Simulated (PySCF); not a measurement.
# Timings for EuF4: revPBE and CAM-B3LYP

EuF4 has 5 atoms, and is taken here with a charge of −1 and with spin multiplicity 1. A run at the CAM-B3LYP level (89 basis functions) needed 4.5 s in PySCF, on 2 threads of an Arm Neoverse V2, building on an earlier run. Every run below took under ten seconds.

Neighbour distances: Eu–F 2.11 Å. Single points with forces, run with PySCF 2.14.0. Settings: Eu lcecp-1-SVP with ECP52, F def2-SVP (89 functions); density fitting; 6 f electrons in the core, outside the multiplicity; started from an earlier run. Hardware for each run: 2 threads of an Arm Neoverse V2.

| Method | Energy (hartree) | HOMO–LUMO gap (eV) | Wall time |
| --- | --- | --- | --- |
| revPBE | −434.68226 | 5.98 | 3.4 s |
| CAM-B3LYP | −434.66216 | 10.57 | 4.5 s |

No ratio is drawn from the two times, because of a start from an earlier run.

The CAM-B3LYP run was launched with `OMP_NUM_THREADS=2 python run.py`.

Times are wall-clock times, each measured once on a shared host, where other jobs can slow it. Results belong to these settings; their convergence is not shown here.
